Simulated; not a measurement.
# Timings for CH8GaP: B3LYP and PBE0

CH8GaP has 11 atoms, and is taken here as neutral and with spin multiplicity 1. A geometry optimisation at the PBE0-D4/def2-SVP level (104 basis functions) took 28 s, on 2 threads of an Arm Neoverse V2. Every run below took under a minute.

Neighbour distances at the start: Ga–C 1.97 Å, Ga–H 1.57 Å, P–H 1.43 Å, C–H 1.10 Å. No bond of normal length joins CH5Ga and PH3, which come within 1.87 Å. Geometry optimisation, computed with an electronic-structure code. Settings: def2-SVP (104 functions). PBE0-D4 took 28 s on 2 threads of an Arm Neoverse V2. Result: energy −2308.26652 hartree, dipole 0.81 D.

Neighbour distances at the start: Ga–C 1.99 Å, Ga–H 1.57 to 1.58 Å, P–H 1.42 to 1.43 Å, C–H 1.09 Å. No bond of normal length joins CH5Ga and PH3, which come within 1.87 Å. Geometry optimisation, run with an electronic-structure code. Settings: def2-mTZVP (101 functions). B3LYP took 45 s on 2 threads of an Intel Xeon Platinum 8488C (Sapphire Rapids). Result: energy −2309.17475 hartree, dipole 0.80 D.

The PBE0-D4/def2-SVP run was launched with `dft run input.yaml --threads 2 --pin off --max-ram 3072MiB --backend cpu --events-out ev --progress --plain --runs-dir out`.

Each time is the wall time of a single run on a shared host, where other jobs can slow it. The times of the program are those of a development build of December 2026. Unless noted, its times include a search for a lower state from other starts. Results belong to these settings; their convergence is not shown here.
